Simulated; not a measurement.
# Timings for TaSi3H9SO3: PBE, PBE0 and more

TaSi3H9SO3 has 17 atoms, and is taken here as neutral and with spin multiplicity 3, which need not be its ground state. A run at the PBE0-D4/def2-TZVP level (335 basis functions) took 26 s, on one NVIDIA H100 GPU and 2 threads of an AMD EPYC 7R13 (Zen 3). Every run below took under a minute.

Neighbour distances include: Ta–S 2.19 Å, Ta–Si 3.51 Å, Ta–O 1.90 Å, Si–O 1.68 Å. Single points, computed with an electronic-structure code. Settings: def2-TZVP (335 functions); unrestricted; no search from other starts; core potential. Each one ran with one NVIDIA H100 GPU and 2 threads of an AMD EPYC 7R13 (Zen 3).

| Method | Energy (hartree) | Wall time | Notes |
| --- | --- | --- | --- |
| PBE-D4 | −1554.30339 | 17 s | started from an earlier run |
| r²SCAN-D4 | −1554.95727 | 22 s | started from an earlier run |
| PBE0-D4 | −1554.38012 | 26 s |  |

No ratio to PBE-D4 is drawn for r²SCAN-D4 or PBE0-D4, because of different settings or a start from an earlier run.

The PBE0-D4 run was launched with `dft run in.yaml --threads 2 --pin off --events-out ev --progress --plain --max-ram 32768MiB --backend cuda --devices 0, --max-vram 18GiB`.

Each time is the wall time of a single run on a shared host, where other jobs can slow it. Other jobs may have used the GPU too. The times of the program are those of a development build of December 2026. The results hold for the settings shown, and need not be converged.
